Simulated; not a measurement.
How long does HSE06 take for Zn2TeS?

The system is a crystal of composition Zn2TeS. A run at the HSE06 level (4 atoms, 4×4×2 k mesh) finished in 14 s, on 4 threads of an Arm Neoverse V1. Every run below took under a minute.

Cell: 4 atoms, space group P4/mmm, edges of 3.839, 3.839 and 5.446 Å, angles of 90°, 20.07 Å³ per atom. Single points, run with an electronic-structure code. Settings: no spin polarisation.

Method  Basis        k mesh  Gap (eV)  Pressure (GPa)  Wall time  Hardware                    Notes
PBE     PAW, 420 eV  4×4×4   none      1.8             0.95 s     4 threads, Arm Neoverse V1  also forces and stress
r²SCAN  PAW, 500 eV  6×6×4   none      –               17 s       4 threads, Arm Neoverse N1  also bands on a path, fields on a grid and Wannier functions
HSE06   PAW, 420 eV  4×4×2   none      0.7             14 s       4 threads, Arm Neoverse V1  also forces and stress

No ratio to PBE is drawn for r²SCAN or HSE06, since the runs differ in hardware or settings.

The HSE06 run was launched with:
    dft run input.yaml --threads 4 --pin off --max-ram 3686MiB --backend cpu --events-out ev --progress --plain --runs-dir out

Each time is the wall time of a single run on a shared host, where other jobs can slow it. The program was a development build of December 2026, and later builds may differ in speed. The 4×4×2 mesh is coarse, and a denser one would cost more. The results hold for the settings shown, and need not be converged.
